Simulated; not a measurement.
# C8H7Al at 2 levels of theory: results, times and hardware

C8H7Al (SMILES CC#CC1=C(C#[C][AlH2])C1) has 16 atoms, and is taken here as neutral and with spin multiplicity 1. A run at the r²SCAN-D4/def2-SVP level (165 basis functions) needed 2.0 s, on 4 threads of an Arm Neoverse V2.

Neighbour distances: Al–C 1.93 Å, C–C 1.21 to 1.51 Å, Al–H 1.55 Å, C–H 1.09 Å. Single points, computed with an electronic-structure code. Hardware for each run: 4 threads of an Arm Neoverse V2.

| Method | Basis | Energy (hartree) | Wall time | Notes |
| --- | --- | --- | --- | --- |
| r²SCAN-D4 | def2-SVP (165 functions) | −550.77095 | 2.0 s | no search from other starts |
| HF | STO-3G (56 functions) | −542.08391 | 0.22 s |  |

No ratio is drawn from the two times, since the runs differ in settings.

The r²SCAN-D4/def2-SVP run was launched with `dft run input.yaml --threads 4 --pin off --max-ram 7830MiB --events-out events.jsonl --progress --plain --runs-dir runs`.

Each time is the wall time of a single run on a shared host, where other jobs can slow it. The program was a development build of December 2026, and later builds may differ in speed. Unless noted, its times include a search for a lower state from other starts. Results belong to these settings; their convergence is not shown here.
